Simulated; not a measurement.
C18H24 at 9 levels of theory: results, times and hardware

C18H24 has 42 atoms, and is taken here as neutral and with spin multiplicity 1. A run at the RPA@PBE/def2-SVP level (372 basis functions) took 11 s, on one NVIDIA H100 GPU and 2 threads of an AMD EPYC 7R13 (Zen 3), building on an earlier run. Every run below took under a minute.

Neighbour distances: C–C 1.53 to 1.57 Å, C–H 1.10 to 1.11 Å. Single points, run with an electronic-structure code. Settings: no search from other starts. Each one ran with one NVIDIA H100 GPU and 2 threads of an AMD EPYC 7R13 (Zen 3).

Method     Basis                       Energy (hartree)  Correlation energy (hartree)  HOMO–LUMO gap (eV)  Wall time  Notes
PBE-D4     def2-SVP (372 functions)    −699.04591        –                             6.06                7.0 s      started from an earlier run
r²SCAN-D4  def2-TZVP (702 functions)   −700.25488        –                             6.35                14 s       density fitting; started from an earlier run; also forces
HF         6-31G (210 functions)       −695.35187        –                             15.00               3.1 s
B3LYP-D4   6-31G (210 functions)       −700.32502        –                             8.24                8.5 s
PBE0-D4    def2-SVP (372 functions)    −699.17554        –                             8.16                7.5 s      started from an earlier run
ωB97M-V    def2-TZVP (702 functions)   −700.35515        –                             11.22               14 s       density fitting; started from an earlier run
B2PLYP     def2-mTZVP (414 functions)  −699.76963        –                             –                   35 s       18 frozen orbitals; density fitting; also forces
MP2        def2-SVP (372 functions)    −697.64380        −2.50221                      –                   7.0 s      18 frozen orbitals; started from an earlier run
RPA@PBE    def2-SVP (372 functions)    −699.01262        −3.99820                      –                   11 s       18 frozen orbitals; started from an earlier run

No ratio to PBE-D4/def2-SVP is drawn for the higher levels, because of different settings or a start from an earlier run. A busy host probably lengthened several of these runs.

The RPA@PBE/def2-SVP run was launched with:
    dft run in.yaml --threads 2 --pin off --events-out ev --progress --plain --max-ram 22528MiB --backend cuda --devices 0, --max-vram 18GiB

Times are wall-clock times, each measured once on a host shared with other jobs, which makes it rough. Other jobs may have used the GPU too. The program was a development build of December 2026, and later builds may differ in speed. Results belong to these settings; their convergence is not shown here.
